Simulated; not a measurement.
# What PBE and r²SCAN cost for Hf2B

The system is a crystal of composition Hf2B. A run at the r²SCAN level (12 atoms, 6×6×6 k mesh) finished in 60 s, on 1 thread of an Intel Xeon Platinum 8259CL (Cascade Lake). Every run below took under five minutes.

Starting cell: 12 atoms, space group Fd-3m, edges of 6.329 Å, angles of 60°, 14.94 Å³ per atom. Relaxation of cell and atoms, computed with an electronic-structure code. Settings: plane waves to 420 eV with PAW; a 3×3×3 k mesh; no spin polarisation. PBE took 39 s on 1 thread of an Intel Xeon Platinum 8259CL (Cascade Lake). Result: relaxed volume 18.10 Å³/atom, no gap.

Another cell: 12 atoms, space group Fd-3m, edges of 6.740 Å, angles of 60°, 18.04 Å³ per atom. Single point with forces and stress, run with an electronic-structure code. Settings: plane waves to 500 eV with PAW; a 6×6×6 k mesh; no spin polarisation. r²SCAN took 60 s on 1 thread of an Intel Xeon Platinum 8259CL (Cascade Lake). Result: no gap, pressure −1.2 GPa, largest force 0.191 eV/Å.

The r²SCAN run was launched with `dft run input.yaml --threads 1 --pin off --max-ram 2560MiB --backend cpu --events-out ev --progress --plain --runs-dir out`.

Times are wall-clock times, each measured once on a host shared with other jobs, which makes it rough. The times of the program are those of a development build of December 2026. Results belong to these settings; their convergence is not shown here.
